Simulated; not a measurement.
# Timings for GaGeH5Te: BLYP, CCSD(T) and more

GaGeH5Te (SMILES [GaH2][Te][GeH3]) has 8 atoms, and is taken here as neutral and with spin multiplicity 1. A run at the CCSD(T)/def2-TZVPP level (216 basis functions) finished in 2.8 min, on 4 threads of an Arm Neoverse V2.

Neighbour distances: Ge–Te 2.56 Å, Ga–Te 2.51 Å, Ge–H 1.53 to 1.54 Å, Ga–H 1.56 Å. Single points, computed with an electronic-structure code. Settings: core potential. Hardware for each run: 4 threads of an Arm Neoverse V2.

| Method | Basis | Energy (hartree) | Correlation energy (hartree) | HOMO–LUMO gap (eV) | Dipole (D) | Wall time | Notes |
| --- | --- | --- | --- | --- | --- | --- | --- |
| BLYP-D4 | def2-TZVPP (216 functions) | −4273.00028 | – | 3.29 | – | 1.9 s |  |
| revPBE-D4 | def2-TZVPP (216 functions) | −4272.68578 | – | 3.43 | – | 1.9 s |  |
| B97M-V | def2-TZVPP (216 functions) | −4272.16245 | – | 3.66 | – | 7.5 s |  |
| r²SCAN-D4 | def2-TZVPP (216 functions) | −4273.01244 | – | 3.81 | 0.73 | 4.4 s | also forces |
| HSE06-D4 | def2-TZVPP (216 functions) | −4272.42287 | – | 4.29 | – | 3.5 s |  |
| PBE0-D4 | def2-TZVPP (216 functions) | −4272.42549 | – | 5.04 | – | 3.1 s |  |
| ωB97X-V | def2-TZVPP (216 functions) | −4272.54284 | – | 8.98 | – | 7.5 s |  |
| PBE-QIDH | def2-TZVPP (216 functions) | −4271.59255 | – | – | – | 5.5 s | 22 frozen orbitals |
| MP2 | def2-QZVPP (410 functions) | −4270.28927 | −1.63187 | – | – | 18 s | 22 frozen orbitals |
| RPA@PBE | def2-TZVPP (216 functions) | −4269.90045 | −1.40191 | – | – | 4.5 s | 22 frozen orbitals |
| CCSD(T) | def2-TZVPP (216 functions) | −4269.55607 | −0.98300 | – | – | 2.8 min | 22 frozen orbitals |

With matching settings and hardware, PBE-QIDH/def2-TZVPP took about 2.8 times as long as BLYP-D4/def2-TZVPP, RPA@PBE/def2-TZVPP about 2.3 times and CCSD(T)/def2-TZVPP about 85 times. No ratio to BLYP-D4/def2-TZVPP is drawn for r²SCAN-D4/def2-TZVPP or MP2/def2-QZVPP, since the runs differ in settings.

The CCSD(T)/def2-TZVPP run was launched with `dft run in.yaml --threads 4 --pin off --events-out ev --progress --plain --max-ram 10444MiB`.

Each time is the wall time of a single run on a shared host, where other jobs can slow it. The program was a development build of December 2026, and later builds may differ in speed. Unless noted, its times include a search for a lower state from other starts. Results belong to these settings; their convergence is not shown here.
